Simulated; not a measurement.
C3H6FN: results and run times by method

C3H6FN (SMILES CN=C(C)F) has 11 atoms, and is taken here as neutral and with spin multiplicity 1. A run at the CCSD(T)/def2-TZVPP level (239 basis functions) needed 71 s, on 4 threads of an Intel Xeon Platinum 8488C (Sapphire Rapids). Every run below took under five minutes.

Neighbour distances: C–F 1.36 Å, C–N 1.24 to 1.44 Å, C–C 1.48 Å, C–H 1.09 Å. Single points, computed with an electronic-structure code. Each one ran with 4 threads of an Intel Xeon Platinum 8488C (Sapphire Rapids).

Method     Basis                       Energy (hartree)  Correlation energy (hartree)  HOMO–LUMO gap (eV)  Dipole (D)  Wall time  Notes
BLYP-D4    def2-TZVPP (239 functions)  −272.56070        –                             5.59                –           1.2 s
revPBE-D4  def2-TZVPP (239 functions)  −272.56658        –                             5.61                –           1.2 s
B97M-V     def2-TZVPP (239 functions)  −272.58519        –                             6.45                –           3.6 s
r²SCAN-D4  def2-TZVPP (239 functions)  −272.48519        –                             6.17                0.57        2.3 s      also forces
HSE06-D4   def2-TZVPP (239 functions)  −272.31528        –                             7.45                –           1.8 s
PBE0-D4    def2-TZVPP (239 functions)  −272.32954        –                             8.24                –           1.6 s
ωB97X-V    def2-TZVPP (239 functions)  −272.54178        –                             13.07               –           3.8 s
B2PLYP     def2-TZVPP (239 functions)  −272.42197        –                             –                   –           3.1 s      5 frozen orbitals
MP2        def2-QZVPP (465 functions)  −272.12270        −1.02454                      –                   –           15 s       5 frozen orbitals
RPA@PBE    def2-TZVPP (239 functions)  −272.55381        −1.52415                      –                   –           3.4 s      5 frozen orbitals
CCSD(T)    def2-TZVPP (239 functions)  −272.11065        −1.02475                      –                   –           71 s       5 frozen orbitals

At the same numerical settings on the same kind of machine, B2PLYP/def2-TZVPP took about 2.6 times as long as BLYP-D4/def2-TZVPP, RPA@PBE/def2-TZVPP about 2.8 times and CCSD(T)/def2-TZVPP about 59 times. No ratio to BLYP-D4/def2-TZVPP is drawn for r²SCAN-D4/def2-TZVPP or MP2/def2-QZVPP, since the runs differ in settings.

The CCSD(T)/def2-TZVPP run was launched with:
    dft run in.yaml --threads 4 --pin off --events-out ev --progress --plain --max-ram 10444MiB

Each time is the wall time of a single run on a shared host, where other jobs can slow it. The program was a development build of December 2026, and later builds may differ in speed. Unless noted, its times include a search for a lower state from other starts. Results belong to these settings; their convergence is not shown here.
